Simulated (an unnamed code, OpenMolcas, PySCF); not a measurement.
Timings for C2H4O2Si: PBE, CCSD(T) and more

C2H4O2Si has 9 atoms, and is taken here as neutral and with spin multiplicity 3, which need not be its ground state. A run at the CCSD(T)/cc-pVDZ level (94 basis functions) finished in 2.2 min in the unnamed code, on 1 thread of an Arm Neoverse V2.

Neighbour distances include: Si–O 1.68 Å, Si–C 2.13 Å, C–O 1.38 Å, C–C 1.32 Å. Single points, run with the unnamed code. Settings: cc-pVDZ (94 functions); unrestricted. Each one ran with 1 thread of an Arm Neoverse V2.

Method   Energy (hartree)  Correlation energy (hartree)  Wall time  Notes
PBE      −517.99843        –                             31 s
revPBE   −518.27637        –                             33 s
r²SCAN   −518.26278        –                             76 s
HF       −516.59755        –                             8.4 s
B3LYP    −518.41420        –                             44 s
PBE0     −518.02548        –                             50 s
ωB97M-V  −518.29622        –                             3.7 min
B2PLYP   −518.05184        –                             29 s       9 frozen orbitals
MP2      −517.26858        −0.67103                      10 s       9 frozen orbitals
RPA@PBE  −517.63268        −1.14899                      60 s       9 frozen orbitals
CCSD(T)  −517.33184        −0.73429                      2.2 min    9 frozen orbitals

No ratio to PBE is drawn for the higher levels, because of different settings or searches for a lower state. MP2 gives 91 % of the correlation energy of CCSD(T).

The geometry is the same as above. Single points, run with OpenMolcas 26.06. Settings: cc-pVDZ (94 functions); unrestricted. Each one ran with 1 thread of an AMD EPYC 7R43 (Zen 3).

Method  Energy (hartree)  Dipole (D)
PBE     −517.99768        7.03
r²SCAN  −518.25812        10.79
HF      −516.55298        7.40
PBE0    −518.02131        5.14

The geometry is the same as above. Single points, computed with PySCF 2.14.0. Settings: cc-pVDZ (94 functions); unrestricted.

Method   Energy (hartree)  Correlation energy (hartree)  Dipole (D)  Hardware                   Notes
revPBE   −518.27637        –                             3.34        1 thread, Arm Neoverse V1
r²SCAN   −518.26278        –                             2.88        1 thread, Arm Neoverse V1
B3LYP    −518.40919        –                             4.86        1 thread, Arm Neoverse V2
B2PLYP   −518.04621        –                             –           1 thread, Arm Neoverse V2  9 frozen orbitals
CCSD(T)  −517.32272        −0.76975                      –           1 thread, Arm Neoverse V1  9 frozen orbitals

The CCSD(T) (unnamed code) run was launched with:
    dft run in.yaml --threads 1 --pin off --max-ram 3480MiB --events-out events.jsonl --progress --plain --runs-dir runs

Each time is the wall time of a single run on a shared host, where other jobs can slow it. The unnamed code was a development build of December 2026, and later builds may differ in speed. Unless noted, its times include a search for a lower state from other starts. The results hold for the settings shown, and need not be converged.
